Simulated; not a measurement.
What HF and r²SCAN cost for C3H8AlIn

C3H8AlIn has 13 atoms, and is taken here as neutral and with spin multiplicity 1. A run at the r²SCAN-D4/def2-SVP level (126 basis functions) finished in 3.9 s, on 2 threads of an Arm Neoverse V1.

Neighbour distances include: In–Al 3.09 Å, In–C 2.71 Å, Al–C 2.08 Å, C–C 1.36 to 1.44 Å. Single points, computed with an electronic-structure code. Hardware for each run: 2 threads of an Arm Neoverse V1.

Method     Basis                     Energy (hartree)  Wall time  Notes
r²SCAN-D4  def2-SVP (126 functions)  −551.48639        3.9 s      no search from other starts; core potential
HF         STO-3G (59 functions)     −6038.66208       0.68 s

No cost ratio is given, since the runs differ in settings.

The r²SCAN-D4/def2-SVP run was launched with:
    dft run input.yaml --threads 2 --pin off --max-ram 4350MiB --events-out events.jsonl --progress --plain --runs-dir runs

Each time is the wall time of a single run on a host shared with other jobs, which makes it rough. The program was a development build of December 2026, and later builds may differ in speed. Unless noted, its times include a search for a lower state from other starts. The results hold for the settings shown, and need not be converged.
